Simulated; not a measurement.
# Timings for Ti3Ta: LDA, PBE0 and more

The system is a crystal of composition Ti3Ta. A run at the PBE0 level (4 atoms, 8×8×8 k mesh) finished in 5.3 min, on 2 threads of an Arm Neoverse V2. Every run below took under ten minutes.

Cell: 4 atoms, space group Fm-3m, edges of 4.620 Å, angles of 60°, 17.43 Å³ per atom. Single points with forces and stress, run with an electronic-structure code. Settings: no spin polarisation.
- LDA (all-electron LAPW; 7×7×7 mesh; also bands on a path): 22 s on 2 threads of an Arm Neoverse V1; no gap, pressure −9.7 GPa
- PBEsol (all-electron LAPW; 7×7×7 mesh; also bands on a path): 22 s on 2 threads of an Arm Neoverse V1; no gap, pressure −5.1 GPa
- r²SCAN (plane waves to 500 eV with PAW; 7×7×7 mesh; also fields on a grid): 4.6 s on 2 threads of an AMD EPYC 7R13 (Zen 3); no gap, pressure −0.9 GPa
- r²SCAN (plane waves to 500 eV with PAW; 10×10×10 mesh): 5.0 s on 4 threads of an Arm Neoverse V1; no gap, pressure −1.1 GPa

No ratio to LDA is drawn for r²SCAN (7×7×7 mesh) or r²SCAN (10×10×10 mesh), since the runs differ in hardware and settings.

Another cell: 4 atoms, space group Fm-3m, edges of 4.616 Å, angles of 60°, 17.39 Å³ per atom. Single point with forces, stress, DOS and populations, computed with an electronic-structure code. Settings: plane waves to 420 eV with PAW; an 8×8×8 k mesh; no spin polarisation. PBE0 took 5.3 min on 2 threads of an Arm Neoverse V2. Result: no gap, pressure 0.5 GPa.

The PBE0 run was launched with `dft run input.yaml --threads 2 --pin off --max-ram 5120MiB --backend cpu --events-out ev --progress --plain --runs-dir out`.

Each time is the wall time of a single run on a shared host, where other jobs can slow it. The times of the program are those of a development build of December 2026. The results hold for the settings shown, and need not be converged.
